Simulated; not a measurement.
# Timings for B3Si2: PBE and r²SCAN

The system is a crystal of composition B3Si2. A run at the r²SCAN level (5 atoms, 12×12×6 k mesh) finished in 75 s, on 1 thread of an Intel Xeon at 2.5 GHz (Skylake/Cascade Lake). Every run below took under five minutes.

Cell: 5 atoms, space group Cm, edges of 3.421, 3.421 and 5.605 Å, angles of 97.7°, 97.7° and 54.6°, 10.57 Å³ per atom. Single points with forces and stress, run with an electronic-structure code. Settings: a 12×12×6 k mesh; no spin polarisation. Each run used 1 thread of an Intel Xeon at 2.5 GHz (Skylake/Cascade Lake).

| Method | Basis | Gap (eV) | Pressure (GPa) | Largest force (eV/Å) | Wall time | Notes |
| --- | --- | --- | --- | --- | --- | --- |
| PBE | PAW, 420 eV | none | 0.0 | 0.004 | 4.8 min | also bands on a path, DOS, Bader charges and populations |
| r²SCAN | PAW, 500 eV | none | −1.4 | 0.156 | 75 s |  |

No ratio is drawn from the two times, since the runs differ in settings.

The r²SCAN run was launched with `dft run input.yaml --threads 1 --pin off --max-ram 2560MiB --backend cpu --events-out ev --progress --plain --runs-dir out`.

Times are wall-clock times, each measured once on a shared host, where other jobs can slow it. The program was a development build of December 2026, and later builds may differ in speed. Results belong to these settings; their convergence is not shown here.
